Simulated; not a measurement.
# GaSnSiH2: results and run times by method

GaSnSiH2 has 5 atoms, and is taken here with a charge of −1 and with spin multiplicity 1. A run at the r²SCAN-D4/def2-SVPD level (110 basis functions) finished in 2.4 s, on 2 threads of an Intel Xeon Platinum 8488C (Sapphire Rapids). Every run below took under ten seconds.

Neighbour distances: Sn–Si 2.45 Å. No bond of normal length joins Ga, SnSi, H and H, which come within 2.34 Å. Single points, run with an electronic-structure code. Each run used 2 threads of an Intel Xeon Platinum 8488C (Sapphire Rapids).

| Method | Basis | Energy (hartree) | HOMO–LUMO gap (eV) | Wall time | Notes |
| --- | --- | --- | --- | --- | --- |
| r²SCAN-D4 | def2-SVPD (110 functions) | −2429.48364 | 0.80 | 2.4 s | no search from other starts; core potential |
| HF | STO-3G (56 functions) | −8150.44826 | – | 5.7 s |  |

No ratio is drawn from the two times, since the runs differ in settings.

The r²SCAN-D4/def2-SVPD run was launched with `dft run input.yaml --threads 2 --pin off --max-ram 4350MiB --events-out events.jsonl --progress --plain --runs-dir runs`.

Each time is the wall time of a single run on a shared host, where other jobs can slow it. The times of the program are those of a development build of December 2026. Unless noted, its times include a search for a lower state from other starts. The results hold for the settings shown, and need not be converged.
